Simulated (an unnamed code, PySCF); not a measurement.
# Timings for C3H5FS2: r²SCAN, CCSD(T) and more

C3H5FS2 (SMILES FC1SCCS1) has 11 atoms, and is taken here as neutral and with spin multiplicity 1. A run at the CCSD(T)/def2-SVP level (117 basis functions) needed 14 s in the unnamed code, on 2 threads of an Intel Xeon.

Neighbour distances: C–S 1.82 to 1.84 Å, C–F 1.38 Å, C–C 1.52 Å, C–H 1.10 Å. Single points, computed with the unnamed code. Hardware for each run: 2 threads of an Intel Xeon.

| Method | Basis | Energy (hartree) | Correlation energy (hartree) | Wall time | Notes |
| --- | --- | --- | --- | --- | --- |
| MP2 | def2-TZVPP (278 functions) | −1012.21262 | −1.10204 | 10 s | 14 frozen orbitals |
| CCSD(T) | def2-SVP (117 functions) | −1011.51440 | −0.94267 | 14 s | 14 frozen orbitals |

No ratio is drawn from the two times, since the runs differ in settings.

Another geometry was used too. Neighbour distances: C–S 1.81 to 1.84 Å, C–F 1.36 Å, C–C 1.51 Å, C–H 1.09 Å. TDDFT calculation with polarisability, run with PySCF 2.14.0 (with in-house routines). Settings: Sadlej pVTZ (205 functions); density fitting; PBE0 (1 singlet). Result: lowest singlet excitation 4.86 eV, HOMO–LUMO gap 6.33 eV.

Neighbour distances: C–S 1.81 to 1.84 Å, C–F 1.36 Å, C–C 1.51 Å, C–H 1.09 Å. Single point, computed with the unnamed code. Settings: def2-SVP (117 functions); no search from other starts. r²SCAN-D4 took 2.2 s on 2 threads of an Intel Xeon. Result: energy −1012.96743 hartree.

The CCSD(T)/def2-SVP run was launched with `dft run input.yaml --threads 2 --pin off --max-ram 4350MiB --events-out events.jsonl --progress --plain --runs-dir runs`.

Times are wall-clock times, each measured once on a shared host, where other jobs can slow it. The unnamed code was a development build of December 2026, and later builds may differ in speed. Unless noted, its times include a search for a lower state from other starts. The results hold for the settings shown, and need not be converged.
